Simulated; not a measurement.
# The cost of calculations on SnHBrClF

SnHBrClF (SMILES [F][SnH]([Cl])[Br]) has 5 atoms, and is taken here as neutral and with spin multiplicity 1. A run at the CCSD(T)/def2-TZVPP level (185 basis functions) finished in 2.4 min, on 4 threads of an Arm Neoverse N1. Every run below took under five minutes.

Neighbour distances: Sn–Br 2.44 Å, Sn–Cl 2.30 Å, Sn–F 1.90 Å, Sn–H 1.69 Å. Single points, computed with an electronic-structure code. Settings: core potential. Each one ran with 4 threads of an Arm Neoverse N1.

| Method | Basis | Energy (hartree) | Correlation energy (hartree) | HOMO–LUMO gap (eV) | Dipole (D) | Wall time | Notes |
| --- | --- | --- | --- | --- | --- | --- | --- |
| LDA | def2-TZVPP (185 functions) | −3343.26036 | – | 4.41 | – | 1.5 s |  |
| BLYP-D4 | def2-TZVPP (185 functions) | −3349.25269 | – | 4.41 | – | 2.5 s |  |
| B97M-V | def2-TZVPP (185 functions) | −3348.66916 | – | 5.26 | – | 11 s |  |
| r²SCAN-D4 | def2-TZVPP (185 functions) | −3349.28040 | – | 5.11 | 2.36 | 7.0 s | also forces |
| BHLYP-D4 | def2-TZVPP (185 functions) | −3349.17487 | – | 8.88 | – | 4.4 s |  |
| HSE06-D4 | def2-TZVPP (185 functions) | −3348.73855 | – | 6.01 | – | 4.4 s |  |
| PBE0-D4 | def2-TZVPP (185 functions) | −3348.74745 | – | 6.78 | – | 4.2 s |  |
| B2PLYP | def2-TZVPP (185 functions) | −3348.50762 | – | – | – | 6.5 s | 19 frozen orbitals |
| MP2 | def2-QZVPP (328 functions) | −3347.14864 | −1.60360 | – | – | 18 s | 19 frozen orbitals |
| RPA@PBE | def2-TZVPP (185 functions) | −3346.93401 | −1.52717 | – | – | 6.0 s | 19 frozen orbitals |
| CCSD(T) | def2-TZVPP (185 functions) | −3346.55084 | −1.07635 | – | – | 2.4 min | 19 frozen orbitals |

On like hardware and at like settings, B2PLYP/def2-TZVPP took about 4.3 times as long as LDA/def2-TZVPP, RPA@PBE/def2-TZVPP about 4.0 times and CCSD(T)/def2-TZVPP about 95 times. No ratio to LDA/def2-TZVPP is drawn for r²SCAN-D4/def2-TZVPP or MP2/def2-QZVPP, since the runs differ in settings.

The CCSD(T)/def2-TZVPP run was launched with `dft run in.yaml --threads 4 --pin off --events-out ev --progress --plain --max-ram 10444MiB`.

Each time is the wall time of a single run on a host shared with other jobs, which makes it rough. The program was a development build of December 2026, and later builds may differ in speed. Unless noted, its times include a search for a lower state from other starts. The results hold for the settings shown, and need not be converged.
